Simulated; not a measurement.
What r²SCAN and LC-ωPBE cost for CH4BN

CH4BN (SMILES BN=C) has 7 atoms, and is taken here as neutral and with spin multiplicity 3, which need not be its ground state. A run at the LC-ωPBE/cc-pVTZ level (146 basis functions) took 11 s, on 2 threads of an Arm Neoverse V1. Every run below took under a minute.

Neighbour distances: C–N 1.24 Å, B–N 1.33 Å, C–H 1.09 Å, B–H 1.17 Å. Single point, computed with an electronic-structure code. Settings: def2-SVP (62 functions); unrestricted; no search from other starts. r²SCAN-D4 took 2.8 s on 2 threads of an Intel Xeon at 2.5 GHz (Skylake/Cascade Lake). Result: energy −119.77403 hartree.

Another geometry was used too. Neighbour distances: C–N 1.27 Å, B–N 1.35 Å, C–H 1.05 to 1.06 Å, B–H 1.11 to 1.24 Å. The geometry need not be a minimum. Single point, computed with an electronic-structure code. Settings: cc-pVTZ (146 functions); unrestricted. LC-ωPBE took 11 s on 2 threads of an Arm Neoverse V1. Result: energy −119.89484 hartree.

The LC-ωPBE/cc-pVTZ run was launched with:
    dft run in.yaml --threads 2 --pin off --events-out ev --progress --plain --max-ram 4352MiB

Times are wall-clock times, each measured once on a host shared with other jobs, which makes it rough. The times of the program are those of a development build of December 2026. Unless noted, its times include a search for a lower state from other starts. The results hold for the settings shown, and need not be converged.
